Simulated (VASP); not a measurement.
# The cost of calculations on U3Si

The system is a crystal of composition U3Si. A run at the r²SCAN level (8 atoms, 8×8×8 k mesh) finished in 49 min in VASP, with 8 MPI ranks on an Intel Xeon Platinum 8375C (Ice Lake).

Cell: 8 atoms, space group I4/mcm, edges of 6.016 Å, angles of 120.1°, 120.1° and 89.8°, 19.22 Å³ per atom. Single points with forces and stress, computed with VASP 6.6.1. Settings: an 8×8×8 k mesh.
- PBE (plane waves to 500 eV with PAW (Si, U); no spin polarisation): 9.2 min with 1 MPI rank on an Intel Xeon Platinum 8488C (Sapphire Rapids); no gap, pressure −0.2 GPa, largest force 0.044 eV/Å
- r²SCAN (plane waves to 800 eV with PAW (Si, U); spin-polarised; also populations): 49 min with 8 MPI ranks on an Intel Xeon Platinum 8375C (Ice Lake); no gap, pressure −2.1 GPa, largest force 0.010 eV/Å

No ratio is drawn from the two times, since the runs differ in hardware and settings. The time of r²SCAN includes a first step with PBE, which took 14 min.

Each step of the r²SCAN run was launched with `mpirun -np 8 vasp_std > vasp.out`.

Each time is the wall time of a single run on a host shared with other jobs, which makes it rough. Some runs may not have reached the lowest state. Results belong to these settings; their convergence is not shown here.
